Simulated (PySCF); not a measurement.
# C2H4ClS: results and run times by method

C2H4ClS (SMILES CS[CH-]Cl) has 8 atoms, and is taken here with a charge of −1 and with spin multiplicity 1. A run at the MP2/6-311G** level (112 basis functions) took 57 s in PySCF, on 1 thread of an Intel Xeon at 2.5 GHz (Skylake/Cascade Lake). Every run below took under a minute.

Neighbour distances: C–Cl 1.88 Å, C–S 1.77 to 1.83 Å, C–H 1.09 to 1.11 Å. Single points with forces, computed with PySCF 2.14.0. Each run used 1 thread of an Intel Xeon at 2.5 GHz (Skylake/Cascade Lake).

| Method | Basis | Energy (hartree) | Correlation energy (hartree) | HOMO–LUMO gap (eV) | Wall time | Notes |
| --- | --- | --- | --- | --- | --- | --- |
| BLYP | 6-31G** (84 functions) | −936.87293 | – | 3.36 | 57 s |  |
| HF | def2-SVP (84 functions) | −934.69167 | – | 11.17 | 13 s |  |
| B3LYP | 6-31G* (76 functions) | −936.96886 | – | 5.10 | 57 s | Cartesian functions |
| PBE0 | def2-SVP (84 functions) | −936.25349 | – | 5.41 | 48 s |  |
| MP2 | 6-311G** (112 functions) | −935.64721 | −0.57721 | – | 57 s | 12 frozen orbitals |

On like hardware and at like settings, PBE0/def2-SVP took about 3.7 times as long as HF/def2-SVP. No ratio to HF/def2-SVP is drawn for B3LYP/6-31G* or MP2/6-311G**, since the runs differ in settings. The highest filled level lies above zero in at least one run, where the extra charge is then held only by the finite basis.

The MP2/6-311G** run was launched with `OMP_NUM_THREADS=1 python input.py`.

Times are wall-clock times, each measured once on a host shared with other jobs, which makes it rough. Results belong to these settings; their convergence is not shown here.
